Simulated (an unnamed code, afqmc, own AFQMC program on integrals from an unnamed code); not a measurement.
# SiHO at 13 levels of theory: results, times and hardware

SiHO has 3 atoms, and is taken here as neutral and with spin multiplicity 2. A run at the AFQMC/HF/cc-pVTZ level (78 basis functions) finished in afqmc, on one NVIDIA H100 GPU and 2 threads of an AMD EPYC 7R13 (Zen 3), building on an earlier run.

Neighbour distances: Si–O 1.65 Å, O–H 0.96 Å. Single points, run with the unnamed code.

| Method | Basis | Energy (hartree) | Correlation energy (hartree) | Wall time | Hardware | Notes |
| --- | --- | --- | --- | --- | --- | --- |
| PBE | cc-pVDZ (37 functions) | −365.04995 | – | 1.4 s | 1 thread, AMD EPYC 7R13 (Zen 3) | unrestricted |
| r²SCAN | cc-pVDZ (37 functions) | −365.21119 | – | 2.4 s | 1 thread, AMD EPYC 7R13 (Zen 3) | unrestricted |
| HF | cc-pVDZ (37 functions) | −364.35559 | – | 0.43 s | 1 thread, AMD EPYC 7R13 (Zen 3) | unrestricted |
| B3LYP | cc-pVDZ (37 functions) | −365.29729 | – | 0.82 s | 1 thread, AMD EPYC 7R13 (Zen 3) | unrestricted |
| PBE0 | cc-pVDZ (37 functions) | −365.07495 | – | 1.3 s | 1 thread, AMD EPYC 7R13 (Zen 3) | unrestricted |
| ωB97M-V | cc-pVDZ (37 functions) | −365.23854 | – | 3.6 s | 1 thread, AMD EPYC 7R13 (Zen 3) | unrestricted |
| B2PLYP | cc-pVDZ (37 functions) | −365.09084 | – | 1.4 s | 1 thread, AMD EPYC 7R13 (Zen 3) | 6 frozen orbitals; unrestricted |
| RPA@PBE | cc-pVDZ (37 functions) | −364.74798 | −0.41189 | 1.6 s | 1 thread, AMD EPYC 7R13 (Zen 3) | 6 frozen orbitals; unrestricted |
| CCSD(T) | cc-pVDZ (37 functions) | −364.63344 | −0.27786 | 2.1 s | 1 thread, AMD EPYC 7R13 (Zen 3) | 6 frozen orbitals; unrestricted |
| CCSD(T) | def2-QZVPP (157 functions) | −364.78870 | −0.37257 | 16 s | 1 × NVIDIA H100 + 1 thread, AMD EPYC 7R13 (Zen 3) | 6 frozen orbitals; unrestricted |
| CCSDT(Q) | cc-pVDZ (37 functions) | −364.63487 | −0.27928 | 15 s | 1 thread, AMD EPYC 7R13 (Zen 3) | 6 frozen orbitals; unrestricted |
| CCSDTQ | cc-pVDZ (37 functions) | −364.63477 | −0.27918 | 46 s | 1 × NVIDIA H100 + 2 threads, AMD EPYC 7R13 (Zen 3) | 6 frozen orbitals; unrestricted |
| full CI | 6-31G (24 functions) | −364.45163 | – | 10 s | 1 × NVIDIA H100 + 2 threads, AMD EPYC 7R13 (Zen 3) | 6 frozen orbitals; restricted open-shell |

No ratio to PBE/cc-pVDZ is drawn for the higher levels, because of different hardware or settings or searches for a lower state. CCSDTQ/cc-pVDZ lies 1.33 millihartree below CCSD(T)/cc-pVDZ.

The geometry is the same as above. Single points, computed with afqmc (an in-house AFQMC program). Settings: unrestricted; 11 correlated electrons; integrals made beforehand.

| Method | Basis | Energy (hartree) | Hardware | Notes |
| --- | --- | --- | --- | --- |
| AFQMC/HF | cc-pVDZ (37 functions) | −364.63926 | 1 thread, Intel Xeon Platinum 8488C (Sapphire Rapids) | phaseless, with the HF trial state; statistical error 2.43 millihartree |
| AFQMC/HF | cc-pVTZ (78 functions) | −364.75237 | 1 × NVIDIA H100 + 2 threads, AMD EPYC 7R13 (Zen 3) | phaseless, with the HF trial state; statistical error 1.15 millihartree |

The AFQMC/HF/cc-pVTZ run was launched with `afqmc ham --method phaseless --trial hf --walkers 1200 --populations 20 --least-time 40 --time-step 0.005 --steps-per-block 20 --equilibration-blocks 112 --max-blocks 4000 --target-error 0.001 --factor-cut 1e-05 --start spin_pure --seed 4248 --taylor-order 6`.

Each time is the wall time of a single run on a host shared with other jobs, which makes it rough. Other jobs may have used the GPU too. The unnamed code was a development build of December 2026, and later builds may differ in speed. Unless noted, its times include a search for a lower state from other starts. The results hold for the settings shown, and need not be converged.
